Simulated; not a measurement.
# How long does r²SCAN take for CH2AlGe?

CH2AlGe (SMILES [CH]1=[GeH][Al]1) has 5 atoms, and is taken here as neutral and with spin multiplicity 2. A run at the r²SCAN-D4/def2-SVP level (74 basis functions) took 5.4 s, on 1 thread of an Arm Neoverse V2.

Neighbour distances include: Al–Ge 2.64 Å, Ge–C 1.92 Å, Al–C 1.90 Å, Ge–H 1.65 Å. Single points, run with an electronic-structure code. Settings: unrestricted. Each one ran with 1 thread of an Arm Neoverse V2.

| Method | Basis | Energy (hartree) | Wall time | Notes |
| --- | --- | --- | --- | --- |
| r²SCAN-D4 | def2-SVP (74 functions) | −2358.21012 | 5.4 s | no search from other starts |
| HF | STO-3G (34 functions) | −2329.15363 | 1.8 s |  |

No ratio is drawn from the two times, since the runs differ in settings. ⟨S²⟩ of the unrestricted determinant reaches 1.36, against 0.75 for a pure spin state.

The r²SCAN-D4/def2-SVP run was launched with `dft run input.yaml --threads 1 --pin off --max-ram 2610MiB --events-out events.jsonl --progress --plain --runs-dir runs`.

Times are wall-clock times, each measured once on a host shared with other jobs, which makes it rough. The times of the program are those of a development build of December 2026. Unless noted, its times include a search for a lower state from other starts. The results hold for the settings shown, and need not be converged.
